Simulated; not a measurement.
# How long does CCSD(T) take for Ge2O?

Ge2O has 3 atoms, and is taken here as neutral and with spin multiplicity 1. A run at the CCSD(T)/def2-TZVPP level (127 basis functions) finished in 11 s, on 4 threads of an Arm Neoverse N1, building on an earlier run. Every run below took under a minute.

Neighbour distances: Ge–Ge 2.48 Å, Ge–O 1.83 Å. Single points, computed with an electronic-structure code. Settings: no search from other starts. Hardware for each run: 4 threads of an Arm Neoverse N1.

| Method | Basis | Energy (hartree) | Correlation energy (hartree) | HOMO–LUMO gap (eV) | Wall time | Notes |
| --- | --- | --- | --- | --- | --- | --- |
| LDA | def2-TZVP (127 functions) | −4222.43689 | – | 0.72 | 0.80 s | started from an earlier run |
| PBE-D4 | def2-TZVP (127 functions) | −4228.57476 | – | 0.79 | 1.4 s | started from an earlier run |
| r²SCAN-D4 | def2-TZVP (127 functions) | −4229.20736 | – | 1.04 | 2.9 s | started from an earlier run |
| HF | 6-31G (63 functions) | −4224.87252 | – | 7.15 | 0.60 s |  |
| BHLYP-D4 | def2-TZVP (127 functions) | −4229.18714 | – | 4.07 | 2.2 s | started from an earlier run |
| CAM-B3LYP-D4 | def2-TZVP (127 functions) | −4229.48139 | – | 4.66 | 2.3 s | started from an earlier run |
| LC-ωPBE | def2-TZVP (127 functions) | −4228.63836 | – | 6.95 | 1.9 s | started from an earlier run |
| MP2 | def2-TZVP (127 functions) | −4226.30815 | −0.69188 | – | 1.8 s | 19 frozen orbitals; started from an earlier run |
| RPA@PBE | def2-TZVP (127 functions) | −4226.58458 | −1.03395 | – | 2.5 s | 19 frozen orbitals; started from an earlier run |
| CCSD(T) | def2-TZVPP (127 functions) | −4226.33580 | −0.71953 | – | 11 s | 19 frozen orbitals; started from an earlier run |

No ratio to PBE-D4/def2-TZVP is drawn for the higher levels, because of different settings or a start from an earlier run.

The CCSD(T)/def2-TZVPP run was launched with `dft run in.yaml --threads 4 --pin off --events-out ev --progress --plain --max-ram 3916MiB`.

Each time is the wall time of a single run on a shared host, where other jobs can slow it. The times of the program are those of a development build of December 2026. The results hold for the settings shown, and need not be converged.
